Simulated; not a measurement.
# How long does CCSD(T) take for C3H8OSSi2?

C3H8OSSi2 (SMILES C#C[SiH2]O[SiH2]SC) has 15 atoms, and is taken here as neutral and with spin multiplicity 1. A run at the CCSD(T)/def2-SVP level (150 basis functions) finished in 29 s, on 4 threads of an Arm Neoverse V1. Every run below took under a minute.

Neighbour distances include: Si–S 2.14 Å, C–S 1.84 Å, Si–O 1.68 Å, Si–C 1.84 Å. Single points, run with an electronic-structure code. Hardware for each run: 4 threads of an Arm Neoverse V1.

| Method | Basis | Energy (hartree) | Correlation energy (hartree) | Wall time | Notes |
| --- | --- | --- | --- | --- | --- |
| MP2 | def2-TZVPP (362 functions) | −1169.83494 | −1.13159 | 13 s | 19 frozen orbitals |
| CCSD(T) | def2-SVP (150 functions) | −1169.12671 | −1.00406 | 29 s | 19 frozen orbitals |

No ratio is drawn from the two times, since the runs differ in settings.

Another geometry was used too. Neighbour distances include: Si–S 2.14 Å, C–S 1.82 Å, Si–O 1.61 to 1.63 Å, Si–C 1.85 Å. Single point, computed with an electronic-structure code. Settings: def2-SVP (150 functions); no search from other starts. r²SCAN-D4 took 2.1 s on 4 threads of an Arm Neoverse V1. Result: energy −1170.92690 hartree.

The CCSD(T)/def2-SVP run was launched with `dft run input.yaml --threads 4 --pin off --max-ram 7830MiB --events-out events.jsonl --progress --plain --runs-dir runs`.

Times are wall-clock times, each measured once on a shared host, where other jobs can slow it. The times of the program are those of a development build of December 2026. Unless noted, its times include a search for a lower state from other starts. Results belong to these settings; their convergence is not shown here.
